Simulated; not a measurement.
# The cost of calculations on Be2BSb2F

The system is a crystal of composition Be2BSb2F. A run at the r²SCAN level (6 atoms, 12×12×4 k mesh) finished in 45 s, on 1 thread of an Arm Neoverse N1.

Starting cell: 6 atoms, space group P6/mmm, edges of 3.421, 3.421 and 9.495 Å, angles of 90°, 90° and 120°, 16.04 Å³ per atom. Relaxation of cell and atoms, run with an electronic-structure code. Further output: fields on a grid. Settings: plane waves to 420 eV with PAW; a 12×12×4 k mesh; no spin polarisation. PBE took 2.5 min on 1 thread of an Arm Neoverse N1. Result: relaxed volume 16.12 Å³/atom, no gap.

Another cell: 6 atoms, space group P6/mmm, edges of 3.392, 3.392 and 9.705 Å, angles of 90°, 90° and 120°, 16.12 Å³ per atom. Single point with forces and stress, computed with an electronic-structure code. Settings: plane waves to 500 eV with PAW; a 12×12×4 k mesh; no spin polarisation. r²SCAN took 45 s on 1 thread of an Arm Neoverse N1. Result: no gap, pressure −1.0 GPa, largest force 0.254 eV/Å.

The r²SCAN run was launched with `dft run input.yaml --threads 1 --pin off --max-ram 2560MiB --backend cpu --events-out ev --progress --plain --runs-dir out`.

Each time is the wall time of a single run on a host shared with other jobs, which makes it rough. The times of the program are those of a development build of December 2026. The results hold for the settings shown, and need not be converged.
